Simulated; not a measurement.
# InSiNH2F2: results and run times by method

InSiNH2F2 has 7 atoms, and is taken here as neutral and with spin multiplicity 1. A run at the r²SCAN-D4/def2-SVP level (96 basis functions) took 3.6 s, on 1 thread of an Arm Neoverse V2. Every run below took under ten seconds.

Neighbour distances include: In–Si 3.09 Å, In–N 2.51 Å, Si–F 1.76 to 1.77 Å, Si–N 1.83 Å. Single points, run with an electronic-structure code. Hardware for each run: 1 thread of an Arm Neoverse V2.

| Method | Basis | Energy (hartree) | HOMO–LUMO gap (eV) | Wall time | Notes |
| --- | --- | --- | --- | --- | --- |
| r²SCAN-D4 | def2-SVP (96 functions) | −735.06790 | 3.16 | 3.6 s | no search from other starts; core potential |
| HF | STO-3G (53 functions) | −6219.53024 | – | 0.88 s |  |

No ratio is drawn from the two times, since the runs differ in settings.

The r²SCAN-D4/def2-SVP run was launched with `dft run input.yaml --threads 1 --pin off --max-ram 2610MiB --events-out events.jsonl --progress --plain --runs-dir runs`.

Each time is the wall time of a single run on a host shared with other jobs, which makes it rough. The times of the program are those of a development build of December 2026. Unless noted, its times include a search for a lower state from other starts. Results belong to these settings; their convergence is not shown here.
